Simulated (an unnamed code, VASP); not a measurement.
# LuOs2Si2: results and run times by method

The system is a periodic cell of composition LuOs2Si2. A run at the r²SCAN level (25 atoms, 3×3×3 k mesh) needed 14 s in the unnamed code, on 8 threads of an Arm Neoverse V2.

Cell: 25 atoms, space group I4/mmm, edges of 8.128 Å, angles of 107.6°, 110.4° and 110.4°, 16.52 Å³ per atom. Single point with forces, stress and fields on a grid, run with VASP 6.6.1. Settings: plane waves to 600 eV with PAW (Lu, Os, Si); a 3×3×3 k mesh; no spin polarisation; PBE. Result: no gap, pressure 0.5 GPa.

A busy host probably lengthened the run of PBE.

Another cell: 25 atoms, space group I4/mmm, edges of 8.087 Å, angles of 108.2°, 110.1° and 110.1°, 16.28 Å³ per atom. Single point with forces, stress and fields on a grid, computed with the unnamed code. Settings: plane waves to 500 eV with PAW; a 3×3×3 k mesh; no spin polarisation. r²SCAN took 14 s on 8 threads of an Arm Neoverse V2. Result: no gap, pressure 0.1 GPa, largest force 0.153 eV/Å.

The r²SCAN run was launched with `dft run input.yaml --threads 8 --pin off --max-ram 14336MiB --backend cpu --events-out ev --progress --plain --runs-dir out`.

Each time is the wall time of a single run on a shared host, where other jobs can slow it. The unnamed code was a development build of December 2026, and later builds may differ in speed. Results belong to these settings; their convergence is not shown here.
